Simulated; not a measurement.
# C2H8AlNO: results and run times by method

C2H8AlNO (SMILES C[O][Al]([CH3])[NH2]) has 13 atoms, and is taken here as neutral and with spin multiplicity 3, which need not be its ground state. A run at the B2GP-PLYP/cc-pVDZ level (114 basis functions) needed 9.5 s, on 4 threads of an Arm Neoverse V1.

Neighbour distances include: Al–O 1.69 Å, Al–N 1.76 Å, Al–C 1.95 Å, C–O 1.39 Å. Single point, run with an electronic-structure code. Settings: cc-pVDZ (114 functions); unrestricted. B2GP-PLYP (9 frozen orbitals) took 9.5 s on 4 threads of an Arm Neoverse V1. Result: energy −452.86147 hartree.

Another geometry was used too. Neighbour distances include: Al–O 1.96 Å, Al–N 1.82 Å, Al–C 2.03 Å, C–O 1.12 Å. No bond of normal length joins C2H7AlNO and H, which come within 1.36 Å. The geometry need not be a minimum. Single point with forces, computed with an electronic-structure code. Settings: def2-SVPD (171 functions); unrestricted; density fitting. HF took 9.0 s on 4 threads of an Arm Neoverse V1. Result: energy −451.04034 hartree, dipole 5.45 D.

The B2GP-PLYP/cc-pVDZ run was launched with `dft run in.yaml --threads 4 --pin off --events-out ev --progress --plain --max-ram 10444MiB`.

Each time is the wall time of a single run on a host shared with other jobs, which makes it rough. The program was a development build of December 2026, and later builds may differ in speed. Unless noted, its times include a search for a lower state from other starts. Results belong to these settings; their convergence is not shown here.
